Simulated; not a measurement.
# How long does r²SCAN take for AlN2H2F?

AlN2H2F (SMILES N=[N][AlH][F]) has 6 atoms, and is taken here as neutral and with spin multiplicity 1. A run at the r²SCAN-D4/def2-SVP level (70 basis functions) needed 3.9 s, on 1 thread of an AMD EPYC (Zen 3). Every run below took under ten seconds.

Neighbour distances include: Al–F 1.66 Å, Al–N 1.81 Å, N–N 1.21 Å, Al–H 1.51 Å. Single points, computed with an electronic-structure code. Each run used 1 thread of an AMD EPYC (Zen 3).
- r²SCAN-D4 (def2-SVP, 70 functions; no search from other starts): 3.9 s; energy −452.60202 hartree, HOMO–LUMO gap 1.04 eV
- HF (STO-3G, 26 functions): 0.40 s; energy −445.64874 hartree

No ratio is drawn from the two times, since the runs differ in settings.

The r²SCAN-D4/def2-SVP run was launched with `dft run input.yaml --threads 1 --pin off --max-ram 2610MiB --events-out events.jsonl --progress --plain --runs-dir runs`.

Each time is the wall time of a single run on a host shared with other jobs, which makes it rough. The program was a development build of December 2026, and later builds may differ in speed. Unless noted, its times include a search for a lower state from other starts. Results belong to these settings; their convergence is not shown here.
